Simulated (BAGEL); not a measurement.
# Timings for C2H4NO: HF, B3LYP and more

C2H4NO has 8 atoms, and is taken here with a charge of +1 and with spin multiplicity 1. A run at the B3LYP/def2-SVPD level (115 basis functions) took 14 s in BAGEL, on 1 thread of an Arm Neoverse V2.

Neighbour distances include: C–O 1.23 Å, C–N 1.37 Å, C–C 1.43 Å, N–H 1.00 to 1.01 Å. Single points, computed with BAGEL 1.2.2. Settings: def2-SVPD (115 functions); density fitting with qzvpp-jkfit. Hardware for each run: 1 thread of an Arm Neoverse V2.
- HF: 1.6 s; energy −206.85556 hartree, HOMO–LUMO gap 8.90 eV
- B3LYP: 14 s; energy −208.05713 hartree, HOMO–LUMO gap 1.71 eV
- PBE0: 14 s; energy −207.81591 hartree, HOMO–LUMO gap 2.11 eV

No ratio to HF is drawn for B3LYP or PBE0, because of a very short run.

The B3LYP run was launched with `BAGEL_NUM_THREADS=1 BAGEL dft.json > dft.out`.

Times are wall-clock times, each measured once on a shared host, where other jobs can slow it. The results hold for the settings shown, and need not be converged.
